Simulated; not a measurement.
The cost of calculations on C4H12N

C4H12N has 17 atoms, and is taken here as neutral and with spin multiplicity 2. A run at the CCSD(T)/def2-SVP level (130 basis functions) finished in 7.2 s, on 8 threads of an Arm Neoverse V2. Every run below took under ten seconds.

Neighbour distances: C–N 1.51 Å, C–H 1.11 Å. Single points, computed with an electronic-structure code. Settings: def2-SVP (130 functions); unrestricted. Each run used 8 threads of an Arm Neoverse V2.

Method   Energy (hartree)  Correlation energy (hartree)  Wall time  Notes
BLYP     −213.94483        –                             1.4 s
PBE      −213.78411        –                             1.3 s
r²SCAN   −213.94028        –                             3.3 s
HF       −212.55247        –                             1.1 s
B3LYP    −214.08483        –                             1.5 s
PBE0-D4  −213.82721        –                             1.5 s
ωB97M-V  −213.92588        –                             5.7 s
B2PLYP   −213.81434        –                             1.9 s      5 frozen orbitals
MP2      −213.34598        −0.79349                      1.0 s      5 frozen orbitals
RPA@PBE  −213.83785        −1.32641                      2.3 s      5 frozen orbitals
CCSD(T)  −213.44100        −0.88852                      7.2 s      5 frozen orbitals

No ratio to PBE is drawn for the higher levels, because of different settings or searches for a lower state. MP2 gives 89 % of the correlation energy of CCSD(T).

The CCSD(T) run was launched with:
    dft run run.yaml --threads 8 --pin off --max-ram 17400MiB --events-out events.jsonl --progress --plain --runs-dir runs

Times are wall-clock times, each measured once on a shared host, where other jobs can slow it. The times of the program are those of a development build of December 2026. Unless noted, its times include a search for a lower state from other starts. The results hold for the settings shown, and need not be converged.
